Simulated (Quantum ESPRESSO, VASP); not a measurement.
# What PBE and r²SCAN cost for PtPb4

The system is a crystal of composition PtPb4. A run at the r²SCAN level (5 atoms, 7×7×7 k mesh) needed 6.6 min in VASP, with 1 MPI rank on an Intel Xeon Platinum 8375C (Ice Lake).

Cell: 5 atoms, space group Im-3m, edges of 5.714 Å, angles of 109.5°, 28.72 Å³ per atom. Single point, run with VASP 6.6.1. Settings: plane waves to 520 eV with PAW (Pb_d, Pt); a 7×7×7 k mesh; no spin polarisation. r²SCAN took 6.6 min with 1 MPI rank on an Intel Xeon Platinum 8375C (Ice Lake). Result: no gap, pressure 3.8 GPa.

The time of r²SCAN includes a first step with PBE, which took 74 s.

Another cell: 5 atoms, space group Im-3m, edges of 5.588 Å, angles of 109.5°, 26.87 Å³ per atom. Single point with stress, run with Quantum ESPRESSO 7.5. Settings: plane waves to 748 eV with SSSP 1.3 efficiency PBE; a 6×6×6 k mesh; no spin polarisation. Result: no gap, pressure 11.1 GPa.

Each step of the r²SCAN run was launched with `mpirun -np 1 vasp_std > vasp.out`.

Each time is the wall time of a single run on a shared host, where other jobs can slow it. Results belong to these settings; their convergence is not shown here.
